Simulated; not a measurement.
# How long does r²SCAN take for InGa4Sn3P8?

The system is a crystal of composition InGa4Sn3P8. A relaxation of cell and atoms at the r²SCAN level (16 atoms, 6×6×6 k mesh) took 12 min, on 2 threads of a virtual AMD Turin (Zen 5).

Starting cell: 16 atoms, space group R3m, edges of 7.883, 7.883 and 8.426 Å, angles of 62.1°, 62.1° and 60°, 23.85 Å³ per atom. Relaxation of cell and atoms, run with an electronic-structure code. Settings: plane waves to 500 eV with PAW; a 6×6×6 k mesh; no spin polarisation. r²SCAN took 12 min on 2 threads of a virtual AMD Turin (Zen 5). Result: relaxed volume 23.72 Å³/atom, no gap.

Starting cell: 16 atoms, space group R3m, edges of 7.854, 7.854 and 8.334 Å, angles of 61.9°, 61.9° and 60°, 23.35 Å³ per atom. Relaxation of cell and atoms, run with an electronic-structure code. Settings: plane waves to 420 eV with PAW; a 6×6×6 k mesh; no spin polarisation. PBEsol took 4.0 min on 2 threads of an Intel Xeon Platinum 8488C (Sapphire Rapids). Result: relaxed volume 23.29 Å³/atom, no gap.

The r²SCAN run was launched with `dft run input.yaml --threads 2 --pin off --max-ram 5120MiB --backend cpu --events-out ev --progress --plain --runs-dir out`.

Times are wall-clock times, each measured once on a shared host, where other jobs can slow it. The times of the program are those of a development build of December 2026. The results hold for the settings shown, and need not be converged.
